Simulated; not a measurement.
The cost of calculations on GaAlN

GaAlN has 3 atoms, and is taken here with a charge of +1 and with spin multiplicity 3, which need not be its ground state. A run at the CCSDT(Q)/cc-pVTZ level (107 basis functions) needed 28 s, on one NVIDIA H100 GPU and 2 threads of an AMD EPYC 7R13 (Zen 3).

Neighbour distances: Ga–N 1.78 Å, Al–N 1.71 Å. Single points, computed with an electronic-structure code. Settings: cc-pVTZ (107 functions); unrestricted.

Method    Energy (hartree)  Correlation energy (hartree)  Wall time  Hardware                                            Notes
PBE       −2221.27504       –                             6.5 s      1 × NVIDIA H100 + 2 threads, AMD EPYC 7R13 (Zen 3)
r²SCAN    −2221.69760       –                             6.5 s      1 × NVIDIA H100 + 2 threads, AMD EPYC 7R13 (Zen 3)
HF        −2219.39968       –                             12 s       1 thread, AMD EPYC 7R13 (Zen 3)
B3LYP     −2221.83109       –                             11 s       1 × NVIDIA H100 + 2 threads, AMD EPYC 7R13 (Zen 3)
PBE0      −2221.33061       –                             4.5 s      1 × NVIDIA H100 + 2 threads, AMD EPYC 7R13 (Zen 3)
ωB97M-V   −2221.63019       –                             10 s       1 × NVIDIA H100 + 2 threads, AMD EPYC 7R13 (Zen 3)
B2PLYP    −2221.19069       –                             4.4 s      1 × NVIDIA H100 + 2 threads, AMD EPYC 7R13 (Zen 3)  20 frozen orbitals
RPA@PBE   −2219.82571       −0.48174                      6.5 s      1 × NVIDIA H100 + 2 threads, AMD EPYC 7R13 (Zen 3)  20 frozen orbitals
CCSD(T)   −2219.69602       −0.29631                      20 s       1 × NVIDIA H100 + 2 threads, AMD EPYC 7R13 (Zen 3)  20 frozen orbitals
CCSDT(Q)  −2219.69815       −0.29844                      28 s       1 × NVIDIA H100 + 2 threads, AMD EPYC 7R13 (Zen 3)  20 frozen orbitals

No ratio to PBE is drawn for the higher levels, because of searches for a lower state. CCSDT(Q) lies 2.13 millihartree below CCSD(T).

The CCSDT(Q) run was launched with:
    dft run in.yaml --threads 2 --pin off --events-out ev --progress --plain --max-ram 24576MiB --backend cuda --devices 0, --max-vram 18GiB

Times are wall-clock times, each measured once on a host shared with other jobs, which makes it rough. Other jobs may have used the GPU too. The times of the program are those of a development build of December 2026. Unless noted, its times include a search for a lower state from other starts. The results hold for the settings shown, and need not be converged.
